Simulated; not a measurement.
# Timings for Y30Cd2O48: PBEsol and HSE06

The system is a supercell of composition Y30Cd2O48. A run at the HSE06 level (80 atoms, 1×1×1 shifted k mesh) needed 93 s, on one NVIDIA H100 GPU and 4 threads of an AMD EPYC 7R13 (Zen 3).

Cell: 80 atoms, edges of 10.544 Å, angles of 90°, 14.65 Å³ per atom. Single point with forces, populations and analysis of states, run with an electronic-structure code. Settings: plane waves to 420 eV with PAW; a 1×1×1 shifted k mesh; spin-polarised; symmetry off. HSE06 took 93 s on one NVIDIA H100 GPU and 4 threads of an AMD EPYC 7R13 (Zen 3). Result: gap 0.75 eV, largest force 0.587 eV/Å, net moment 2.00 μB.

The forces show that the atoms are well away from equilibrium.

Starting cell: 80 atoms, edges of 10.544 Å, angles of 90°, 14.65 Å³ per atom. Its atoms' positions may differ from those above. Relaxation of the atoms, computed with an electronic-structure code. Further output: populations. Settings: plane waves to 420 eV with PAW; a 1×1×1 shifted k mesh; spin-polarised; symmetry off. PBEsol took 27 s on one NVIDIA H100 GPU and 4 threads of an AMD EPYC 7R13 (Zen 3). Result: gap 0.07 eV, net moment 2.00 μB.

The HSE06 run was launched with `dft run in.yaml --threads 4 --pin off --max-ram 42750MiB --runs-dir r --events-out ev --progress --plain --backend cuda --devices 0, --max-vram 37GiB`.

Each time is the wall time of a single run on a host shared with other jobs, which makes it rough. Other jobs may have used the GPU too. The times of the program are those of a development build of December 2026. With spin, its times can include a search for a lower state. Gaps lie between the cell's highest filled and lowest empty level on the k mesh. The results hold for the settings shown, and need not be converged.
